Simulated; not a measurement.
# The cost of calculations on C2H10OSi2

C2H10OSi2 (SMILES CC[SiH](O)[SiH3]) has 15 atoms, and is taken here as neutral and with spin multiplicity 1. A run at the CCSD(T)/def2-TZVPP level (317 basis functions) needed 9.0 s, on one NVIDIA H100 GPU and 2 threads of an AMD EPYC 7R13 (Zen 3). Every run below took under a minute.

Neighbour distances include: Si–Si 2.34 Å, Si–O 1.66 Å, Si–C 1.87 Å, C–C 1.53 Å. Single points, computed with an electronic-structure code. Each run used one NVIDIA H100 GPU and 2 threads of an AMD EPYC 7R13 (Zen 3).

| Method | Basis | Energy (hartree) | Correlation energy (hartree) | HOMO–LUMO gap (eV) | Dipole (D) | Wall time | Notes |
| --- | --- | --- | --- | --- | --- | --- | --- |
| PBE-D4 | def2-TZVPP (317 functions) | −736.07358 | – | 5.50 | 1.81 | 7.5 s | also forces |
| r²SCAN-D4 | def2-TZVPP (317 functions) | −736.42900 | – | 6.13 | 1.83 | 9.5 s | also forces |
| PBE0-D4 | def2-TZVPP (317 functions) | −736.15125 | – | 7.57 | – | 8.5 s |  |
| ωB97M-V | def2-TZVPP (317 functions) | −736.44070 | – | 11.30 | 1.81 | 7.0 s | also forces |
| ωB97X-V | def2-TZVPP (317 functions) | −736.43199 | – | 11.85 | – | 10 s |  |
| B2PLYP | def2-TZVPP (317 functions) | −736.19580 | – | – | – | 7.0 s | 13 frozen orbitals |
| MP2 | def2-QZVPP (611 functions) | −735.35773 | −0.90924 | – | – | 12 s | 13 frozen orbitals |
| CCSD(T) | def2-TZVPP (317 functions) | −735.36902 | −0.94616 | – | – | 9.0 s | 13 frozen orbitals |

No ratio to PBE-D4/def2-TZVPP is drawn for the higher levels, because of different settings or a GPU on a shared host.

The CCSD(T)/def2-TZVPP run was launched with `dft run in.yaml --threads 2 --pin off --events-out ev --progress --plain --max-ram 32768MiB --backend cuda --devices 0, --max-vram 18GiB`.

Each time is the wall time of a single run on a shared host, where other jobs can slow it. Other jobs may have used the GPU too. The times of the program are those of a development build of December 2026. Unless noted, its times include a search for a lower state from other starts. Results belong to these settings; their convergence is not shown here.
